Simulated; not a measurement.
# The cost of calculations on CH4OTe

CH4OTe (SMILES OC[TeH]) has 7 atoms, and is taken here as neutral and with spin multiplicity 1. A run at the CCSD(T)/def2-TZVPP level (168 basis functions) finished in 60 s, on 2 threads of an Arm Neoverse V1. Every run below took under five minutes.

Neighbour distances include: C–Te 2.18 Å, C–O 1.39 Å, Te–H 1.66 Å, O–H 0.96 Å. Single points, computed with an electronic-structure code. Settings: core potential. Each one ran with 2 threads of an Arm Neoverse V1.

| Method | Basis | Energy (hartree) | Correlation energy (hartree) | HOMO–LUMO gap (eV) | Dipole (D) | Wall time | Notes |
| --- | --- | --- | --- | --- | --- | --- | --- |
| LDA | def2-TZVPP (168 functions) | −382.47888 | – | 3.74 | – | 1.1 s |  |
| BLYP-D4 | def2-TZVPP (168 functions) | −383.71204 | – | 3.65 | – | 1.8 s |  |
| B97M-V | def2-TZVPP (168 functions) | −383.75236 | – | 4.13 | – | 8.5 s |  |
| r²SCAN-D4 | def2-TZVPP (168 functions) | −383.83093 | – | 4.21 | 1.27 | 4.4 s | also forces |
| HSE06-D4 | def2-TZVPP (168 functions) | −383.66510 | – | 4.84 | – | 2.5 s |  |
| PBE0-D4 | def2-TZVPP (168 functions) | −383.67288 | – | 5.60 | – | 2.3 s |  |
| ωB97X-V | def2-TZVPP (168 functions) | −383.73273 | – | 9.82 | – | 7.0 s |  |
| PBE-QIDH | def2-TZVPP (168 functions) | −383.48880 | – | – | – | 4.5 s | 6 frozen orbitals |
| MP2 | def2-QZVPP (316 functions) | −383.16957 | −1.07867 | – | – | 13 s | 6 frozen orbitals |
| RPA@PBE | def2-TZVPP (168 functions) | −383.31852 | −1.27284 | – | – | 4.6 s | 6 frozen orbitals |
| CCSD(T) | def2-TZVPP (168 functions) | −382.99267 | −0.90937 | – | – | 60 s | 6 frozen orbitals |

On like hardware and at like settings, PBE-QIDH/def2-TZVPP took about 4.3 times as long as LDA/def2-TZVPP, RPA@PBE/def2-TZVPP about 4.3 times and CCSD(T)/def2-TZVPP about 57 times. No ratio to LDA/def2-TZVPP is drawn for r²SCAN-D4/def2-TZVPP or MP2/def2-QZVPP, since the runs differ in settings.

The CCSD(T)/def2-TZVPP run was launched with `dft run in.yaml --threads 2 --pin off --events-out ev --progress --plain --max-ram 4352MiB`.

Times are wall-clock times, each measured once on a shared host, where other jobs can slow it. The program was a development build of December 2026, and later builds may differ in speed. Unless noted, its times include a search for a lower state from other starts. The results hold for the settings shown, and need not be converged.
